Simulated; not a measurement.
# In2HBrCl: results and run times by method

In2HBrCl (SMILES [Cl]1[In]<-[Br][InH]<-1) has 5 atoms, and is taken here as neutral and with spin multiplicity 2. A run at the CCSD(T)/def2-SVP level (107 basis functions) took 71 s, on 2 threads of an Arm Neoverse V1. Every run below took under five minutes.

Neighbour distances: In–Br 2.78 to 2.92 Å, In–Cl 2.63 to 2.73 Å, In–H 1.79 Å. Single points, computed with an electronic-structure code. Settings: unrestricted; core potential. Each run used 2 threads of an Arm Neoverse V1.

| Method | Basis | Energy (hartree) | Correlation energy (hartree) | Dipole (D) | Wall time | Notes |
| --- | --- | --- | --- | --- | --- | --- |
| PBE0 | def2-TZVPD (224 functions) | −3414.92984 | – | 1.80 | 33 s | also forces |
| MP2 | def2-TZVPP (204 functions) | −3412.08918 | −1.00376 | – | 20 s | 22 frozen orbitals |
| CCSD(T) | def2-SVP (107 functions) | −3411.15568 | −0.54969 | – | 71 s | 22 frozen orbitals |

No ratio to PBE0/def2-TZVPD is drawn for MP2/def2-TZVPP or CCSD(T)/def2-SVP, since the runs differ in settings.

Another geometry was used too. Neighbour distances: In–Br 2.92 to 2.93 Å, In–Cl 2.64 to 2.67 Å, In–H 2.14 Å. Single point, run with an electronic-structure code. Settings: def2-SVP (107 functions); unrestricted; no search from other starts; core potential. r²SCAN-D4 took 6.6 s on 2 threads of an Arm Neoverse V1. Result: energy −3414.98868 hartree.

The CCSD(T)/def2-SVP run was launched with `dft run input.yaml --threads 2 --pin off --max-ram 4350MiB --events-out events.jsonl --progress --plain --runs-dir runs`.

Times are wall-clock times, each measured once on a host shared with other jobs, which makes it rough. The times of the program are those of a development build of December 2026. Unless noted, its times include a search for a lower state from other starts. The results hold for the settings shown, and need not be converged.
